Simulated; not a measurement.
PtAu2: results and run times by method

PtAu2 has 3 atoms, and is taken here with a charge of +1 and with spin multiplicity 2. A run at the CCSD(T)/def2-TZVP level (120 basis functions) needed 68 s, on 2 threads of an Arm Neoverse V1, building on an earlier run.

Neighbour distances: Au–Au 2.86 Å, Pt–Au 2.58 Å. Single points, run with an electronic-structure code. Settings: def2-TZVP (120 functions); unrestricted; no search from other starts; core potential; started from an earlier run. Hardware for each run: 2 threads of an Arm Neoverse V1.

Method     Energy (hartree)  Correlation energy (hartree)  Wall time  Notes
PBE-D4     −390.67694        –                             14 s
revPBE-D4  −390.81557        –                             18 s
r²SCAN-D4  −390.71027        –                             26 s
B3LYP-D4   −390.69205        –                             16 s
BHLYP-D4   −390.14436        –                             17 s
ωB97X-V    −390.42950        –                             68 s
PBE-QIDH   −389.96533        –                             13 s       no frozen orbitals
CCSD(T)    −388.95463        −1.14455                      68 s       no frozen orbitals

No ratio to PBE-D4 is drawn for the higher levels, because of different settings or a start from an earlier run.

The CCSD(T) run was launched with:
    dft run in.yaml --threads 2 --pin off --events-out ev --progress --plain --max-ram 4352MiB

Times are wall-clock times, each measured once on a shared host, where other jobs can slow it. The program was a development build of December 2026, and later builds may differ in speed. The results hold for the settings shown, and need not be converged.
